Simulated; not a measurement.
# What PBE and PBE0 cost for LiBHOCl2

LiBHOCl2 has 6 atoms, and is taken here with a charge of +1 and with spin multiplicity 1. A run at the PBE0-D4/def2-TZVP level (156 basis functions) needed 6.2 s, on 1 thread of an Arm Neoverse V2. Every run below took under ten seconds.

Neighbour distances: B–Cl 1.75 to 1.76 Å, B–O 1.34 Å, O–H 0.96 Å. No bond of normal length joins BHOCl2 and Li, which come within 3.42 Å. Single point with forces, run with an electronic-structure code. Settings: def2-TZVP (156 functions). PBE0-D4 took 6.2 s on 1 thread of an Arm Neoverse V2. Result: energy −1028.15093 hartree.

Another geometry was used too. Neighbour distances: B–Cl 1.75 to 1.77 Å, B–O 1.35 Å, O–H 0.97 Å. No bond of normal length joins BHOCl2 and Li, which come within 4.06 Å. Single point with forces, computed with an electronic-structure code. Settings: def2-TZVP (156 functions). PBE-D4 took 5.1 s on 1 thread of an Arm Neoverse V1. Result: energy −1028.05675 hartree.

The PBE0-D4 run was launched with `dft run input.yaml --threads 1 --pin off --max-ram 2560MiB --backend cpu --events-out ev --progress --plain --runs-dir out`.

Each time is the wall time of a single run on a shared host, where other jobs can slow it. The times of the program are those of a development build of December 2026. Unless noted, its times include a search for a lower state from other starts. Results belong to these settings; their convergence is not shown here.
